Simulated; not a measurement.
# Timings for Si127C: PBE, HSE06 and more

The system is a supercell of composition Si127C. A run at the HSE06 level (128 atoms, 1×1×1 shifted k mesh) finished in 39 s, on one NVIDIA H100 GPU and 4 threads of an AMD EPYC 7R13 (Zen 3), building on an earlier run.

Cell: 128 atoms, edges of 15.471 Å, angles of 60°, 20.46 Å³ per atom. Single points with forces, computed with an electronic-structure code. Settings: no spin polarisation. Each run used one NVIDIA H100 GPU and 4 threads of an AMD EPYC 7R13 (Zen 3).

| Method | Basis | k mesh | Gap (eV) | Largest force (eV/Å) | Wall time | Notes |
| --- | --- | --- | --- | --- | --- | --- |
| PBE | PAW (an earlier set), 420 eV | 2×2×2 shifted | 0.81 | 0.068 | 27 s | started from an earlier run; also populations and analysis of states |
| r²SCAN | PAW (an earlier set), 500 eV | 2×2×2 shifted | 1.00 | 0.073 | 6.9 s |  |
| HSE06 | PAW (an earlier set), 420 eV | 1×1×1 shifted | 1.43 | 0.036 | 39 s | started from an earlier run; also populations and analysis of states |

No ratio to PBE is drawn for r²SCAN or HSE06, since the runs differ in settings.

Each time is the wall time of a single run on a shared host, where other jobs can slow it. Other jobs may have used the GPU too. The program was a development build of December 2026, and later builds may differ in speed. Gaps lie between the cell's highest filled and lowest empty level on the k mesh. The results hold for the settings shown, and need not be converged.
